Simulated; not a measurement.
# What revPBE and PBE0 cost for HfI2Cl2

HfI2Cl2 has 5 atoms, and is taken here with a charge of −1 and with spin multiplicity 2. A run at the PBE0/def2-TZVPD level (253 basis functions) needed 51 s, on 2 threads of an Arm Neoverse V1. Every run below took under five minutes.

Neighbour distances: Hf–I 2.68 Å, Hf–Cl 2.32 Å. Single point, run with an electronic-structure code. Settings: def2-TZVPD (253 functions); unrestricted; no search from other starts; core potential. PBE0 took 51 s on 2 threads of an Arm Neoverse V1. Result: energy −1563.93053 hartree.

Another geometry was used too. Neighbour distances: Hf–I 2.82 Å, Hf–Cl 2.43 Å. The geometry need not be a minimum. Single point, run with an electronic-structure code. Settings: x2c-TZVPPall (301 functions); unrestricted. revPBE took 61 s on 4 threads of an Intel Xeon 6975P-C (Granite Rapids). Result: energy −30235.46551 hartree.

The PBE0/def2-TZVPD run was launched with `dft run input.yaml --threads 2 --pin off --max-ram 5220MiB --events-out events.jsonl --progress --plain --runs-dir runs`.

Times are wall-clock times, each measured once on a shared host, where other jobs can slow it. The times of the program are those of a development build of December 2026. Unless noted, its times include a search for a lower state from other starts. The results hold for the settings shown, and need not be converged.
